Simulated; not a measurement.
# Timings for C2H2AlNa: PBE, CCSD(T) and more

C2H2AlNa has 6 atoms, and is taken here as neutral and with spin multiplicity 1. A run at the CCSD(T)/def2-TZVPP level (164 basis functions) took 36 s, on 2 threads of an Arm Neoverse V1. Every run below took under a minute.

Neighbour distances include: Na–Al 2.99 Å, Al–C 1.89 Å, Na–C 2.47 Å, C–C 1.33 Å. Single points, computed with an electronic-structure code. Settings: def2-TZVPP (164 functions). Each one ran with 2 threads of an Arm Neoverse V1.

| Method | Energy (hartree) | Correlation energy (hartree) | HOMO–LUMO gap (eV) | Wall time | Notes |
| --- | --- | --- | --- | --- | --- |
| PBE-D4 | −481.74677 | – | – | 2.2 s |  |
| r²SCAN-D4 | −481.98589 | – | – | 4.4 s |  |
| B3LYP-D4 | −482.14257 | – | – | 3.5 s |  |
| PBE0-D4 | −481.78242 | – | 3.12 | 2.7 s |  |
| ωB97M-V | −482.02876 | – | – | 11 s |  |
| CCSD(T) | −481.23123 | −0.61311 | – | 36 s | 8 frozen orbitals |

With matching settings and hardware, r²SCAN-D4 took about 2.0 times as long as PBE-D4, ωB97M-V about 4.8 times and CCSD(T) about 16 times.

The CCSD(T) run was launched with `dft run in.yaml --threads 2 --pin off --events-out ev --progress --plain --max-ram 4352MiB`.

Each time is the wall time of a single run on a shared host, where other jobs can slow it. The times of the program are those of a development build of December 2026. Unless noted, its times include a search for a lower state from other starts. Results belong to these settings; their convergence is not shown here.
